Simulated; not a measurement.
# C5H7NOS at 3 levels of theory: results, times and hardware

C5H7NOS (SMILES CC(O)C(S)=CC#N) has 15 atoms, and is taken here as neutral and with spin multiplicity 1. A run at the CCSD(T)/def2-SVP level (151 basis functions) needed 48 s, on 2 threads of an Intel Xeon Platinum 8488C (Sapphire Rapids). Every run below took under a minute.

Neighbour distances include: C–S 1.75 Å, C–O 1.42 Å, C–N 1.17 Å, C–C 1.36 to 1.52 Å. Single points, run with an electronic-structure code. Each run used 2 threads of an Intel Xeon Platinum 8488C (Sapphire Rapids).
- MP2 (def2-TZVPP, 357 functions; 12 frozen orbitals): 19 s; energy −721.77931 hartree, correlation energy −1.42069 hartree
- CCSD(T) (def2-SVP, 151 functions; 12 frozen orbitals): 48 s; energy −721.09911 hartree, correlation energy −1.24959 hartree

No cost ratio is given, since the runs differ in settings.

Another geometry was used too. Neighbour distances include: C–S 1.76 Å, C–O 1.41 Å, C–N 1.15 Å, C–C 1.34 to 1.52 Å. Single point, computed with an electronic-structure code. Settings: def2-SVP (151 functions); no search from other starts. r²SCAN-D4 took 2.4 s on 2 threads of an Intel Xeon Platinum 8488C (Sapphire Rapids). Result: energy −722.29556 hartree, HOMO–LUMO gap 4.04 eV.

The CCSD(T)/def2-SVP run was launched with `dft run input.yaml --threads 2 --pin off --max-ram 5220MiB --events-out events.jsonl --progress --plain --runs-dir runs`.

Each time is the wall time of a single run on a host shared with other jobs, which makes it rough. The times of the program are those of a development build of December 2026. Unless noted, its times include a search for a lower state from other starts. The results hold for the settings shown, and need not be converged.
